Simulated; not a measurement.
# Timings for C8H7F: HF and r²SCAN

C8H7F (SMILES C#CC1=CC(F)=CCC1) has 16 atoms, and is taken here as neutral and with spin multiplicity 1. A run at the r²SCAN-D4/def2-SVP level (161 basis functions) finished in 2.6 s, on 4 threads of an Arm Neoverse V1. Every run below took under ten seconds.

Neighbour distances: C–F 1.35 Å, C–C 1.20 to 1.53 Å, C–H 1.05 to 1.10 Å. Single points, run with an electronic-structure code. Each one ran with 4 threads of an Arm Neoverse V1.
- r²SCAN-D4 (def2-SVP, 161 functions; no search from other starts): 2.6 s; energy −408.27511 hartree
- HF (STO-3G, 52 functions): 0.26 s; energy −401.22720 hartree

No cost ratio is given, since the runs differ in settings.

The r²SCAN-D4/def2-SVP run was launched with `dft run input.yaml --threads 4 --pin off --max-ram 7830MiB --events-out events.jsonl --progress --plain --runs-dir runs`.

Each time is the wall time of a single run on a host shared with other jobs, which makes it rough. The times of the program are those of a development build of December 2026. Unless noted, its times include a search for a lower state from other starts. The results hold for the settings shown, and need not be converged.
